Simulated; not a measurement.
# SiSbNH2ClF: results and run times by method

SiSbNH2ClF has 7 atoms, and is taken here with a charge of +1 and with spin multiplicity 2. A run at the CCSD(T)/def2-SVP level (100 basis functions) needed 39 s, on 2 threads of an Intel Xeon Platinum 8259CL (Cascade Lake).

Neighbour distances include: Sb–Cl 2.59 Å, Sb–N 2.05 Å, Si–Cl 2.20 Å, Si–F 1.59 Å. Single points, run with an electronic-structure code. Settings: unrestricted; core potential. Each one ran with 2 threads of an Intel Xeon Platinum 8259CL (Cascade Lake).

| Method | Basis | Energy (hartree) | Correlation energy (hartree) | Wall time | Notes |
| --- | --- | --- | --- | --- | --- |
| PBE0 | def2-TZVPD (240 functions) | −1145.27235 | – | 31 s | also forces |
| MP2 | def2-TZVPP (224 functions) | −1143.79423 | −1.06152 | 23 s | 16 frozen orbitals |
| CCSD(T) | def2-SVP (100 functions) | −1142.96400 | −0.71165 | 39 s | 16 frozen orbitals |

No ratio to PBE0/def2-TZVPD is drawn for MP2/def2-TZVPP or CCSD(T)/def2-SVP, since the runs differ in settings.

Another geometry was used too. Neighbour distances include: Sb–Cl 2.48 Å, Sb–N 2.06 Å, Si–Cl 2.20 Å, Si–F 1.58 Å. Single point, run with an electronic-structure code. Settings: def2-SVP (100 functions); unrestricted; no search from other starts; core potential. r²SCAN-D4 took 3.9 s on 2 threads of an Intel Xeon Platinum 8259CL (Cascade Lake). Result: energy −1145.18956 hartree.

The CCSD(T)/def2-SVP run was launched with `dft run input.yaml --threads 2 --pin off --max-ram 4350MiB --events-out events.jsonl --progress --plain --runs-dir runs`.

Times are wall-clock times, each measured once on a shared host, where other jobs can slow it. The program was a development build of December 2026, and later builds may differ in speed. Unless noted, its times include a search for a lower state from other starts. The results hold for the settings shown, and need not be converged.
